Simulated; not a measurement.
Timings for CH4AlBSi: PBE, CCSD(T) and more

CH4AlBSi has 8 atoms, and is taken here as neutral and with spin multiplicity 1. A run at the CCSD(T)/def2-TZVPP level (202 basis functions) needed 37 s, on 2 threads of an Arm Neoverse V2. Every run below took under a minute.

Neighbour distances include: Si–C 1.64 Å, Al–C 1.90 Å, Al–B 2.06 Å, Si–H 1.48 Å. Single points, run with an electronic-structure code. Settings: def2-TZVPP (202 functions). Each run used 2 threads of an Arm Neoverse V2.

Method     Energy (hartree)  Correlation energy (hartree)  HOMO–LUMO gap (eV)  Wall time  Notes
PBE-D4     −596.78317        –                             –                   2.2 s
r²SCAN-D4  −597.05679        –                             –                   4.7 s
B3LYP-D4   −597.21514        –                             –                   2.7 s
PBE0-D4    −596.82993        –                             3.22                2.8 s
ωB97M-V    −597.07505        –                             –                   10 s
CCSD(T)    −596.11068        −0.54077                      –                   37 s       12 frozen orbitals

On like hardware and at like settings, r²SCAN-D4 took about 2.2 times as long as PBE-D4, ωB97M-V about 4.6 times and CCSD(T) about 17 times.

The CCSD(T) run was launched with:
    dft run in.yaml --threads 2 --pin off --events-out ev --progress --plain --max-ram 4352MiB

Times are wall-clock times, each measured once on a shared host, where other jobs can slow it. The times of the program are those of a development build of December 2026. Unless noted, its times include a search for a lower state from other starts. The results hold for the settings shown, and need not be converged.
